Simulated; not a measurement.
# Timings for C4H7F3Si: r²SCAN, CCSD(T) and more

C4H7F3Si (SMILES C=C(C[SiH3])C(F)(F)F) has 15 atoms, and is taken here as neutral and with spin multiplicity 1. A run at the CCSD(T)/def2-SVP level (151 basis functions) took 52 s, on 4 threads of an Arm Neoverse V1. Every run below took under a minute.

Neighbour distances include: Si–C 1.91 Å, C–F 1.34 to 1.35 Å, C–C 1.34 to 1.51 Å, Si–H 1.49 Å. Single points, run with an electronic-structure code. Each run used 4 threads of an Arm Neoverse V1.
- MP2 (def2-TZVPP, 357 functions; 12 frozen orbitals): 11 s; energy −744.51034 hartree, correlation energy −1.52117 hartree
- CCSD(T) (def2-SVP, 151 functions; 12 frozen orbitals): 52 s; energy −743.62638 hartree, correlation energy −1.28361 hartree

No ratio is drawn from the two times, since the runs differ in settings.

Another geometry was used too. Neighbour distances include: Si–C 1.91 Å, C–F 1.34 to 1.35 Å, C–C 1.32 to 1.51 Å, Si–H 1.46 Å. Single point, run with an electronic-structure code. Settings: def2-SVP (151 functions); no search from other starts. r²SCAN-D4 took 2.4 s on 4 threads of an Arm Neoverse V1. Result: energy −744.96554 hartree.

The CCSD(T)/def2-SVP run was launched with `dft run input.yaml --threads 4 --pin off --max-ram 7830MiB --events-out events.jsonl --progress --plain --runs-dir runs`.

Each time is the wall time of a single run on a shared host, where other jobs can slow it. The times of the program are those of a development build of December 2026. Unless noted, its times include a search for a lower state from other starts. Results belong to these settings; their convergence is not shown here.
